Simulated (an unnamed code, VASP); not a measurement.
# Timings for Zn5Se5: HSE06

The system is a slab of composition Zn5Se5. A run at the HSE06 level (10 atoms, 4×4×1 k mesh) finished in 6.5 min in the unnamed code, on 5 threads of an Intel Xeon at 2.3 GHz.

Cell: 10 atoms, edges of 5.633, 3.983 and 24.295 Å, angles of 90°. Single point, run with the unnamed code. Settings: plane waves to 420 eV with PAW (an earlier set); a 4×4×1 k mesh; no spin polarisation. HSE06 took 6.5 min on 5 threads of an Intel Xeon at 2.3 GHz. Result: gap 2.90 eV.

Another structure of this composition, at the start: 10 atoms, edges of 5.668, 4.008 and 24.015 Å, angles of 90°. Relaxation of the atoms, run with VASP 6.6.1. Settings: plane waves to 520 eV with PAW (Se, Zn); a 4×6×1 k mesh; no spin polarisation. PBEsol result: gap 1.77 eV.

The HSE06 run was launched with `dft run input.yaml --threads 5 --pin off --max-ram 7168MiB --backend cpu --events-out ev --progress --plain --runs-dir out`.

Times are wall-clock times, each measured once on a shared host, where other jobs can slow it. The times of the unnamed code are those of a development build of December 2026. Gaps lie between the cell's highest filled and lowest empty level on the k mesh. The results hold for the settings shown, and need not be converged.
